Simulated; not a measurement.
# C2H10B2O2 at 2 levels of theory: results, times and hardware

C2H10B2O2 (SMILES C[BH-]1[OH+][BH-](C)[OH+]1) has 16 atoms, and is taken here as neutral and with spin multiplicity 3, which need not be its ground state. A run at the PBE0/def2-SVPD level (206 basis functions) took 33 s, on 2 threads of an Arm Neoverse V2. Every run below took under a minute.

Neighbour distances include: B–O 1.56 to 1.57 Å, B–C 1.58 Å, O–H 0.96 Å, C–H 1.10 Å. Single point, run with an electronic-structure code. Settings: def2-SVPD (206 functions); unrestricted. PBE0 took 33 s on 2 threads of an Arm Neoverse V2. Result: energy −281.71214 hartree.

Another geometry was used too. Neighbour distances include: B–O 1.58 Å, B–C 1.58 Å, O–H 0.97 Å, C–H 1.10 Å. Single point, run with an electronic-structure code. Settings: def2-SVP (134 functions); unrestricted; no search from other starts. r²SCAN-D4 took 6.3 s on 2 threads of an Arm Neoverse V2. Result: energy −281.84846 hartree.

The PBE0/def2-SVPD run was launched with `dft run input.yaml --threads 2 --pin off --max-ram 6090MiB --events-out events.jsonl --progress --plain --runs-dir runs`.

Each time is the wall time of a single run on a shared host, where other jobs can slow it. The program was a development build of December 2026, and later builds may differ in speed. Unless noted, its times include a search for a lower state from other starts. Results belong to these settings; their convergence is not shown here.
